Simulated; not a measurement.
Timings for CH6N2O2Si: PBE, CCSD(T) and more

CH6N2O2Si (SMILES N=C(O)[SiH](N)O) has 12 atoms, and is taken here as neutral and with spin multiplicity 1. A run at the CCSD(T)/def2-TZVPP level (281 basis functions) took 4.5 min, on 4 threads of an Arm Neoverse V2.

Neighbour distances include: Si–O 1.64 Å, Si–N 1.70 Å, Si–C 1.90 Å, C–O 1.35 Å. Single points, computed with an electronic-structure code. Hardware for each run: 4 threads of an Arm Neoverse V2.

Method     Basis                       Energy (hartree)  Correlation energy (hartree)  HOMO–LUMO gap (eV)  Dipole (D)  Wall time  Notes
PBE-D4     def2-TZVPP (281 functions)  −590.91140        –                             4.81                1.11        2.8 s      also forces
r²SCAN-D4  def2-TZVPP (281 functions)  −591.21196        –                             5.29                1.11        4.7 s      also forces
PBE0-D4    def2-TZVPP (281 functions)  −590.94212        –                             7.26                –           3.0 s
ωB97M-V    def2-TZVPP (281 functions)  −591.27504        –                             11.60               1.17        11 s       also forces
ωB97X-V    def2-TZVPP (281 functions)  −591.24604        –                             11.91               –           7.5 s
B2PLYP     def2-TZVPP (281 functions)  −591.05786        –                             –                   –           6.0 s      10 frozen orbitals
MP2        def2-QZVPP (535 functions)  −590.43342        −1.25913                      –                   –           25 s       10 frozen orbitals
CCSD(T)    def2-TZVPP (281 functions)  −590.39624        −1.24552                      –                   –           4.5 min    10 frozen orbitals

At the same numerical settings on the same kind of machine, r²SCAN-D4/def2-TZVPP took about 1.7 times as long as PBE-D4/def2-TZVPP, and ωB97M-V/def2-TZVPP about 3.9 times. No ratio to PBE-D4/def2-TZVPP is drawn for the other higher levels, since the runs differ in settings.

The CCSD(T)/def2-TZVPP run was launched with:
    dft run in.yaml --threads 4 --pin off --events-out ev --progress --plain --max-ram 10444MiB

Each time is the wall time of a single run on a shared host, where other jobs can slow it. The program was a development build of December 2026, and later builds may differ in speed. Unless noted, its times include a search for a lower state from other starts. Results belong to these settings; their convergence is not shown here.
